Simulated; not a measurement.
# CBrF2: results and run times by method

CBrF2 has 4 atoms, and is taken here with a charge of +1 and with spin multiplicity 1. A run at the CCSD(T)/def2-TZVPP level (141 basis functions) needed 19 s, on 2 threads of an Arm Neoverse V2.

Neighbour distances: Br–F 1.83 Å, C–F 1.19 Å. No bond of normal length joins CF and BrF, which come within 1.80 Å. Single points, run with an electronic-structure code. Settings: def2-TZVPP (141 functions). Each run used 2 threads of an Arm Neoverse V2.

| Method | Energy (hartree) | Correlation energy (hartree) | HOMO–LUMO gap (eV) | Wall time | Notes |
| --- | --- | --- | --- | --- | --- |
| PBE-D4 | −2810.90288 | – | – | 1.8 s |  |
| r²SCAN-D4 | −2811.38787 | – | – | 3.3 s |  |
| B3LYP-D4 | −2811.54065 | – | – | 1.9 s |  |
| PBE0-D4 | −2810.97202 | – | 4.30 | 2.0 s |  |
| ωB97M-V | −2811.31621 | – | – | 7.0 s |  |
| CCSD(T) | −2809.68314 | −0.93737 | – | 19 s | 12 frozen orbitals |

With matching settings and hardware, r²SCAN-D4 took about 1.8 times as long as PBE-D4, ωB97M-V about 3.9 times and CCSD(T) about 10 times.

The CCSD(T) run was launched with `dft run in.yaml --threads 2 --pin off --events-out ev --progress --plain --max-ram 4352MiB`.

Each time is the wall time of a single run on a shared host, where other jobs can slow it. The times of the program are those of a development build of December 2026. Unless noted, its times include a search for a lower state from other starts. The results hold for the settings shown, and need not be converged.
